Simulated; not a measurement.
C3H2Na: results and run times by method

C3H2Na (SMILES [CH2]C#[C][Na]) has 6 atoms, and is taken here as neutral and with spin multiplicity 2. A run at the CCSD(T)/def2-SVP level (67 basis functions) took 23 s, on 1 thread of an AMD EPYC (Zen 3). Every run below took under a minute.

Neighbour distances: Na–C 2.23 Å, C–C 1.26 to 1.37 Å, C–H 1.10 Å. Single points, run with an electronic-structure code. Settings: unrestricted. Each run used 1 thread of an AMD EPYC (Zen 3).

Method   Basis                       Energy (hartree)  Correlation energy (hartree)  Dipole (D)  Wall time  Notes
PBE0     def2-TZVPD (164 functions)  −277.49323        –                             8.31        30 s       also forces
MP2      def2-TZVPP (153 functions)  −277.16563        −0.59614                      –           10 s       4 frozen orbitals
CCSD(T)  def2-SVP (67 functions)     −276.78710        −0.40566                      –           23 s       4 frozen orbitals

No ratio to PBE0/def2-TZVPD is drawn for MP2/def2-TZVPP or CCSD(T)/def2-SVP, since the runs differ in settings. ⟨S²⟩ of the unrestricted determinant reaches 0.99, against 0.75 for a pure spin state.

Another geometry was used too. Neighbour distances: Na–C 2.16 Å, C–C 1.24 to 1.36 Å, C–H 1.08 Å. Single point, run with an electronic-structure code. Settings: def2-SVP (67 functions); unrestricted; no search from other starts. r²SCAN-D4 took 8.2 s on 1 thread of an AMD EPYC (Zen 3). Result: energy −277.45214 hartree.

The CCSD(T)/def2-SVP run was launched with:
    dft run input.yaml --threads 1 --pin off --max-ram 2610MiB --events-out events.jsonl --progress --plain --runs-dir runs

Each time is the wall time of a single run on a host shared with other jobs, which makes it rough. The program was a development build of December 2026, and later builds may differ in speed. Unless noted, its times include a search for a lower state from other starts. Results belong to these settings; their convergence is not shown here.
